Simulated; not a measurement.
# What r²SCAN and PBE0 cost for CH5AlNO

CH5AlNO (SMILES C=[NH+][AlH][OH]) has 9 atoms, and is taken here with a charge of +1 and with spin multiplicity 3, which need not be its ground state. A run at the PBE0/def2-TZVPD level (202 basis functions) needed 20 s, on 2 threads of an Arm Neoverse V2. Every run below took under a minute.

Neighbour distances include: Al–O 1.67 Å, Al–N 1.94 Å, C–N 1.28 Å, Al–H 1.55 Å. Single point, run with an electronic-structure code. Settings: def2-TZVPD (202 functions); unrestricted. PBE0 took 20 s on 2 threads of an Arm Neoverse V2. Result: energy −412.90879 hartree.

Another geometry was used too. Neighbour distances include: Al–O 1.62 Å, Al–N 1.98 Å, C–N 1.27 Å, Al–H 1.49 Å. Single point, run with an electronic-structure code. Settings: def2-SVP (85 functions); unrestricted; no search from other starts. r²SCAN-D4 took 2.5 s on 2 threads of an Arm Neoverse V2. Result: energy −412.81283 hartree.

The PBE0/def2-TZVPD run was launched with `dft run input.yaml --threads 2 --pin off --max-ram 4350MiB --events-out events.jsonl --progress --plain --runs-dir runs`.

Each time is the wall time of a single run on a shared host, where other jobs can slow it. The program was a development build of December 2026, and later builds may differ in speed. Unless noted, its times include a search for a lower state from other starts. The results hold for the settings shown, and need not be converged.
